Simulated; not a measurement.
# SiH4Se2S at 3 levels of theory: results, times and hardware

SiH4Se2S (SMILES S[Se][SiH2][SeH]) has 8 atoms, and is taken here as neutral and with spin multiplicity 1. A run at the CCSD(T)/def2-SVP level (120 basis functions) needed 41 s, on 2 threads of an AMD EPYC (Zen 3). Every run below took under a minute.

Neighbour distances include: Se–S 2.23 Å, Si–Se 2.28 to 2.29 Å, Se–H 1.47 Å, S–H 1.35 Å. Single points, run with an electronic-structure code. Each run used 2 threads of an AMD EPYC (Zen 3).
- MP2 (def2-TZVPP, 236 functions; 28 frozen orbitals): 33 s; energy −5489.41043 hartree, correlation energy −0.84549 hartree
- CCSD(T) (def2-SVP, 120 functions; 28 frozen orbitals): 41 s; energy −5488.48162 hartree, correlation energy −0.75950 hartree

No ratio is drawn from the two times, since the runs differ in settings.

Another geometry was used too. Neighbour distances include: Se–S 2.19 Å, Si–Se 2.27 to 2.32 Å, Se–H 1.44 Å, S–H 1.33 Å. Single point, run with an electronic-structure code. Settings: def2-SVP (120 functions); no search from other starts. r²SCAN-D4 took 9.9 s on 2 threads of an AMD EPYC (Zen 3). Result: energy −5492.38243 hartree.

The CCSD(T)/def2-SVP run was launched with `dft run input.yaml --threads 2 --pin off --max-ram 4350MiB --events-out events.jsonl --progress --plain --runs-dir runs`.

Each time is the wall time of a single run on a host shared with other jobs, which makes it rough. The times of the program are those of a development build of December 2026. Unless noted, its times include a search for a lower state from other starts. Results belong to these settings; their convergence is not shown here.
